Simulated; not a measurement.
# How long does r²SCAN take for C3H12Si3?

C3H12Si3 (SMILES C=CC([SiH3])[SiH2][SiH3]) has 18 atoms, and is taken here as neutral and with spin multiplicity 1. A run at the r²SCAN-D4/def2-SVP level (156 basis functions) took 3.9 s, on 2 threads of an Intel Xeon at 2.7 GHz.

Neighbour distances include: Si–Si 2.31 Å, Si–C 1.91 to 1.92 Å, C–C 1.32 to 1.48 Å, Si–H 1.46 to 1.47 Å. Single points, computed with an electronic-structure code. Each run used 2 threads of an Intel Xeon at 2.7 GHz.
- r²SCAN-D4 (def2-SVP, 156 functions; no search from other starts): 3.9 s; energy −989.46046 hartree
- HF (STO-3G, 54 functions): 0.51 s; energy −976.00276 hartree

No cost ratio is given, since the runs differ in settings.

The r²SCAN-D4/def2-SVP run was launched with `dft run input.yaml --threads 2 --pin off --max-ram 5220MiB --events-out events.jsonl --progress --plain --runs-dir runs`.

Each time is the wall time of a single run on a host shared with other jobs, which makes it rough. The program was a development build of December 2026, and later builds may differ in speed. Unless noted, its times include a search for a lower state from other starts. The results hold for the settings shown, and need not be converged.
